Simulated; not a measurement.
# Timings for B4P4: PBE and r²SCAN

The system is a slab of composition B4P4. A run at the r²SCAN+rVV10 level (8 atoms, 6×6×1 k mesh) took 61 s, on 4 threads of an Intel Xeon Platinum 8488C (Sapphire Rapids). Every run below took under five minutes.

Cell: 8 atoms, edges of 6.368, 6.368 and 21.160 Å, angles of 90°, 90° and 120°. Single points with forces and fields on a grid, computed with an electronic-structure code. Settings: a 6×6×1 k mesh; no spin polarisation. Each run used 4 threads of an Intel Xeon Platinum 8488C (Sapphire Rapids).

| Method | Basis | Gap (eV) | Largest force (eV/Å) | Wall time |
| --- | --- | --- | --- | --- |
| PBE | PAW (an earlier set), 420 eV | 0.87 | 0.037 | 9.9 s |
| r²SCAN+rVV10 | PAW (an earlier set), 500 eV | 1.05 | 0.040 | 61 s |

No ratio is drawn from the two times, since the runs differ in settings.

The r²SCAN+rVV10 run was launched with `dft run input.yaml --threads 4 --pin off --max-ram 11264MiB --backend cpu --events-out ev --progress --plain --runs-dir out`.

Times are wall-clock times, each measured once on a shared host, where other jobs can slow it. The program was a development build of December 2026, and later builds may differ in speed. Gaps lie between the cell's highest filled and lowest empty level on the k mesh. The results hold for the settings shown, and need not be converged.
